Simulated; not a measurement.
# How long does r²SCAN take for HfH2I2?

The system is a crystal of composition HfH2I2. A run at the r²SCAN level (5 atoms, 12×12×12 k mesh) took 70 s, on 1 thread of an Intel Xeon Platinum 8488C (Sapphire Rapids). Every run below took under five minutes.

Cell: 5 atoms, space group R-3m, edges of 9.979 Å, angles of 22°, 24.42 Å³ per atom. Single points with forces and stress, computed with an electronic-structure code. Settings: a 12×12×12 k mesh; no spin polarisation. Each run used 1 thread of an Intel Xeon Platinum 8488C (Sapphire Rapids).

| Method | Basis | Gap (eV) | Pressure (GPa) | Largest force (eV/Å) | Wall time | Notes |
| --- | --- | --- | --- | --- | --- | --- |
| PBE | PAW, 420 eV | 0.04 | 0.0 | 0.002 | 2.3 min | also bands on a path, DOS, Bader charges, populations and fields on a grid |
| r²SCAN | PAW, 500 eV | 0.17 | −0.6 | 0.105 | 70 s |  |

No cost ratio is given, since the runs differ in settings.

The r²SCAN run was launched with `dft run input.yaml --threads 1 --pin off --max-ram 2560MiB --backend cpu --events-out ev --progress --plain --runs-dir out`.

Each time is the wall time of a single run on a host shared with other jobs, which makes it rough. The times of the program are those of a development build of December 2026. Gaps are read on the k mesh, which can miss the band edges. The results hold for the settings shown, and need not be converged.
